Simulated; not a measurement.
# The cost of calculations on ZrNH3Cl2F2

ZrNH3Cl2F2 has 9 atoms, and is taken here as neutral and with spin multiplicity 1. A geometry optimisation at the B3LYP-D4/def2-SVP level (124 basis functions) took 93 s, on 4 threads of an Arm Neoverse N1. Every run below took under five minutes.

Neighbour distances at the start: Zr–Cl 2.35 to 2.36 Å, Zr–F 1.89 to 1.95 Å, N–H 1.02 to 1.04 Å. No bond of normal length joins ZrCl2F2 and NH3, which come within 2.13 Å. Geometry optimisation, computed with an electronic-structure code. Settings: def2-SVP (124 functions); core potential. B3LYP-D4 took 93 s on 4 threads of an Arm Neoverse N1. Result: energy −1223.64020 hartree, dipole 5.68 D.

Neighbour distances at the start: Zr–Cl 2.35 Å, Zr–F 1.89 to 1.95 Å, N–H 1.03 to 1.04 Å. No bond of normal length joins ZrCl2F2 and NH3, which come within 2.13 Å. Geometry optimisation, run with an electronic-structure code. Settings: def2-SVP (124 functions); core potential. PBE-D4 took 23 s on 4 threads of an Arm Neoverse V2. Result: energy −1222.97015 hartree, dipole 5.48 D.

The B3LYP-D4 run was launched with `dft run input.yaml --threads 4 --pin off --max-ram 5120MiB --backend cpu --events-out ev --progress --plain --runs-dir out`.

Times are wall-clock times, each measured once on a host shared with other jobs, which makes it rough. The times of the program are those of a development build of December 2026. Unless noted, its times include a search for a lower state from other starts. The results hold for the settings shown, and need not be converged.
